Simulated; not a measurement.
# How long does r²SCAN take for Be3Ir?

The system is a crystal of composition Be3Ir. A relaxation of cell and atoms at the r²SCAN level (8 atoms, 12×12×10 k mesh) took 2.7 min, on 1 thread of an Arm Neoverse V2. Every run below took under five minutes.

Starting cell: 8 atoms, space group P6_3/mmc, edges of 4.820, 4.820 and 3.869 Å, angles of 90°, 90° and 120°, 9.73 Å³ per atom. Relaxations of cell and atoms, run with an electronic-structure code. Settings: a 12×12×10 k mesh; no spin polarisation.
- PBE (plane waves to 420 eV with PAW): 75 s on 1 thread of an Intel Xeon Platinum 8488C (Sapphire Rapids); relaxed volume 9.60 Å³/atom, no gap
- r²SCAN (plane waves to 500 eV with PAW): 2.7 min on 1 thread of an Arm Neoverse V2; relaxed volume 9.50 Å³/atom, no gap

No cost ratio is given, since the runs differ in hardware and settings.

The r²SCAN run was launched with `dft run input.yaml --threads 1 --pin off --max-ram 3072MiB --backend cpu --events-out ev --progress --plain --runs-dir out`.

Each time is the wall time of a single run on a shared host, where other jobs can slow it. The program was a development build of December 2026, and later builds may differ in speed. Results belong to these settings; their convergence is not shown here.
